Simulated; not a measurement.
# Timings for AlSi2PH6: r²SCAN, CCSD(T) and more

AlSi2PH6 (SMILES [AlH2][P]=[SiH][SiH3]) has 10 atoms, and is taken here as neutral and with spin multiplicity 1. A run at the CCSD(T)/def2-SVP level (102 basis functions) needed 2.9 s, on 2 threads of an Intel Xeon 6975P-C (Granite Rapids). Every run below took under ten seconds.

Neighbour distances include: Si–P 2.09 Å, Al–P 2.31 Å, Si–Si 2.36 Å, Si–H 1.49 to 1.50 Å. Single points, computed with an electronic-structure code. Hardware for each run: 2 threads of an Intel Xeon 6975P-C (Granite Rapids).

| Method | Basis | Energy (hartree) | Correlation energy (hartree) | HOMO–LUMO gap (eV) | Dipole (D) | Wall time | Notes |
| --- | --- | --- | --- | --- | --- | --- | --- |
| PBE0 | def2-TZVPD (226 functions) | −1165.89340 | – | 4.30 | 1.81 | 6.0 s | also forces |
| MP2 | def2-TZVPP (252 functions) | −1164.50087 | −0.47531 | – | – | 4.8 s | 20 frozen orbitals |
| CCSD(T) | def2-SVP (102 functions) | −1164.07671 | −0.45872 | – | – | 2.9 s | 20 frozen orbitals |

No ratio to PBE0/def2-TZVPD is drawn for MP2/def2-TZVPP or CCSD(T)/def2-SVP, since the runs differ in settings.

Another geometry was used too. Neighbour distances include: Si–P 2.12 Å, Al–P 2.29 Å, Si–Si 2.33 Å, Si–H 1.47 to 1.48 Å. Single point, run with an electronic-structure code. Settings: def2-SVP (102 functions); no search from other starts. r²SCAN-D4 took 1.1 s on 2 threads of an Intel Xeon 6975P-C (Granite Rapids). Result: energy −1165.87115 hartree, HOMO–LUMO gap 2.96 eV.

The CCSD(T)/def2-SVP run was launched with `dft run input.yaml --threads 2 --pin off --max-ram 4350MiB --events-out events.jsonl --progress --plain --runs-dir runs`.

Times are wall-clock times, each measured once on a host shared with other jobs, which makes it rough. The times of the program are those of a development build of December 2026. Unless noted, its times include a search for a lower state from other starts. Results belong to these settings; their convergence is not shown here.
